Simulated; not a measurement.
# Si2H4OIF: results and run times by method

Si2H4OIF (SMILES O[SiH](F)[SiH2]I) has 9 atoms, and is taken here as neutral and with spin multiplicity 1. A run at the CCSD(T)/def2-TZVPP level (252 basis functions) finished in 5.3 min, on 4 threads of an Arm Neoverse V1. Every run below took under ten minutes.

Neighbour distances include: Si–I 2.46 Å, Si–Si 2.35 Å, Si–F 1.60 Å, Si–O 1.63 Å. Single points, computed with an electronic-structure code. Settings: core potential. Each one ran with 4 threads of an Arm Neoverse V1.

| Method | Basis | Energy (hartree) | Correlation energy (hartree) | HOMO–LUMO gap (eV) | Dipole (D) | Wall time | Notes |
| --- | --- | --- | --- | --- | --- | --- | --- |
| PBE-D4 | def2-TZVPP (252 functions) | −1053.94094 | – | 4.42 | 1.19 | 3.1 s | also forces |
| r²SCAN-D4 | def2-TZVPP (252 functions) | −1054.41336 | – | 4.95 | 1.24 | 6.5 s | also forces |
| B3LYP-D4 | def2-TZVPP (252 functions) | −1054.57637 | – | 5.95 | 1.34 | 6.5 s | also forces |
| PBE0-D4 | def2-TZVPP (252 functions) | −1054.02467 | – | 6.34 | – | 4.4 s |  |
| ωB97X-V | def2-TZVPP (252 functions) | −1054.26091 | – | 10.56 | – | 9.5 s |  |
| B2PLYP | def2-TZVPP (252 functions) | −1053.91516 | – | – | – | 7.5 s | 16 frozen orbitals |
| MP2 | def2-QZVPP (456 functions) | −1052.91230 | −1.46035 | – | – | 23 s | 16 frozen orbitals |
| CCSD(T) | def2-TZVPP (252 functions) | −1052.68508 | −1.26118 | – | – | 5.3 min | 16 frozen orbitals |

With matching settings and hardware, r²SCAN-D4/def2-TZVPP took about 2.1 times as long as PBE-D4/def2-TZVPP, and B3LYP-D4/def2-TZVPP about 2.1 times. No ratio to PBE-D4/def2-TZVPP is drawn for the other higher levels, since the runs differ in settings.

The CCSD(T)/def2-TZVPP run was launched with `dft run in.yaml --threads 4 --pin off --events-out ev --progress --plain --max-ram 10444MiB`.

Each time is the wall time of a single run on a host shared with other jobs, which makes it rough. The program was a development build of December 2026, and later builds may differ in speed. Unless noted, its times include a search for a lower state from other starts. The results hold for the settings shown, and need not be converged.
